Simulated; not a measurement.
How long does CCSDT(Q) take for GaS?

GaS has 2 atoms, and is taken here with a charge of +1 and with spin multiplicity 1. A run at the CCSDT(Q)/cc-pVTZ level (77 basis functions) needed 57 s, on 1 thread of an Arm Neoverse N1. Every run below took under five minutes.

Neighbour distances: Ga–S 2.07 Å. Single points, computed with an electronic-structure code. Each one ran with 1 thread of an Arm Neoverse N1.

Method    Basis                   Energy (hartree)  Correlation energy (hartree)  Wall time  Notes
PBE       cc-pVTZ (77 functions)  −2322.28751       –                             35 s       unrestricted
revPBE    cc-pVTZ (77 functions)  −2322.54046       –                             39 s       unrestricted
r²SCAN    cc-pVTZ (77 functions)  −2322.70745       –                             95 s       unrestricted; also forces
HF        cc-pVTZ (77 functions)  −2320.54922       –                             11 s       unrestricted
B3LYP     cc-pVTZ (77 functions)  −2322.81533       –                             46 s       unrestricted
r²SCAN0   cc-pVTZ (77 functions)  −2322.68068       –                             55 s       unrestricted
ωB97M-V   cc-pVTZ (77 functions)  −2322.62587       –                             84 s       unrestricted; also forces
B2PLYP    cc-pVTZ (77 functions)  −2322.21374       –                             29 s       19 frozen orbitals; unrestricted
MP2       6-31G (42 functions)    −2320.38577       −0.27030                      10 s       no frozen orbitals; unrestricted
RPA@PBE   cc-pVTZ (77 functions)  −2320.84075       −0.35794                      69 s       19 frozen orbitals; unrestricted
CCSD(T)   cc-pVTZ (77 functions)  −2320.73993       −0.24841                      24 s       19 frozen orbitals; also forces
CCSDT(Q)  cc-pVTZ (77 functions)  −2320.74256       −0.25104                      57 s       19 frozen orbitals

No ratio to PBE/cc-pVTZ is drawn for the higher levels, because of different settings or searches for a lower state. ⟨S²⟩ of the unrestricted determinant reaches 1.03, against 0.00 for a pure spin state. CCSDT(Q)/cc-pVTZ lies 2.63 millihartree below CCSD(T)/cc-pVTZ.

The CCSDT(Q)/cc-pVTZ run was launched with:
    dft run in.yaml --threads 1 --pin off --events-out ev --progress --plain --max-ram 2393MiB

Times are wall-clock times, each measured once on a host shared with other jobs, which makes it rough. The times of the program are those of a development build of December 2026. Unless noted, its times include a search for a lower state from other starts. Results belong to these settings; their convergence is not shown here.
